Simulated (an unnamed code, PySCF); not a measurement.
# The cost of calculations on C2H10OS2Si2

C2H10OS2Si2 (SMILES CSCS[SiH2]O[SiH3]) has 17 atoms, and is taken here as neutral and with spin multiplicity 1. A run at the CCSD(T)/def2-SVP level (164 basis functions) finished in 52 s in the unnamed code, on 4 threads of an Arm Neoverse V1.

Neighbour distances include: Si–S 2.15 Å, C–S 1.81 to 1.85 Å, Si–O 1.65 to 1.67 Å, Si–H 1.49 Å. Single points, computed with the unnamed code. Each run used 4 threads of an Arm Neoverse V1.
- MP2 (def2-TZVPP, 401 functions; 23 frozen orbitals): 17 s; energy −1530.76173 hartree, correlation energy −1.19137 hartree
- CCSD(T) (def2-SVP, 164 functions; 23 frozen orbitals): 52 s; energy −1529.94573 hartree, correlation energy −1.05152 hartree

No ratio is drawn from the two times, since the runs differ in settings.

Another geometry was used too. Neighbour distances include: Si–S 2.15 Å, C–S 1.81 to 1.82 Å, Si–O 1.61 to 1.63 Å, Si–H 1.45 to 1.46 Å. NMR calculation, run with PySCF 2.14.0 (with in-house routines). Settings: pcSseg-1 (197 functions); density fitting; PBE0. Result: mean C shielding 155.9 ppm, mean H shielding 27.58 ppm, HOMO–LUMO gap 6.33 eV.

Neighbour distances include: Si–S 2.15 Å, C–S 1.81 to 1.82 Å, Si–O 1.61 to 1.63 Å, Si–H 1.45 to 1.46 Å. Single point, run with the unnamed code. Settings: def2-SVP (164 functions); no search from other starts. r²SCAN-D4 took 3.3 s on 4 threads of an Arm Neoverse V1. Result: energy −1532.16677 hartree.

The CCSD(T)/def2-SVP run was launched with `dft run input.yaml --threads 4 --pin off --max-ram 7830MiB --events-out events.jsonl --progress --plain --runs-dir runs`.

Times are wall-clock times, each measured once on a host shared with other jobs, which makes it rough. The times of the unnamed code are those of a development build of December 2026. Unless noted, its times include a search for a lower state from other starts. The results hold for the settings shown, and need not be converged.
